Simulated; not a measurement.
How long does ωB97M-V take for BSi2NH7F?

BSi2NH7F has 12 atoms, and is taken here with a charge of +1 and with spin multiplicity 2. A run at the ωB97M-V/cc-pVTZ-DK level (256 basis functions) finished in 71 s, on 4 threads of an Intel Xeon Platinum 8488C (Sapphire Rapids). Every run below took under five minutes.

Neighbour distances include: Si–Si 2.36 Å, Si–F 1.61 Å, Si–N 1.70 Å, B–Si 1.99 Å. Single points, run with an electronic-structure code. Each one ran with 4 threads of an Intel Xeon Platinum 8488C (Sapphire Rapids).

Method   Basis                        Energy (hartree)  Wall time  Notes
B97M-V   aug-cc-pVTZ (399 functions)  −762.25953        2.4 min    restricted open-shell
ωB97M-V  cc-pVTZ-DK (256 functions)   −763.63624        71 s       unrestricted; also forces

No cost ratio is given, since the runs differ in settings.

The ωB97M-V/cc-pVTZ-DK run was launched with:
    dft run in.yaml --threads 4 --pin off --events-out ev --progress --plain --max-ram 10444MiB

Times are wall-clock times, each measured once on a shared host, where other jobs can slow it. The times of the program are those of a development build of December 2026. Unless noted, its times include a search for a lower state from other starts. Results belong to these settings; their convergence is not shown here.
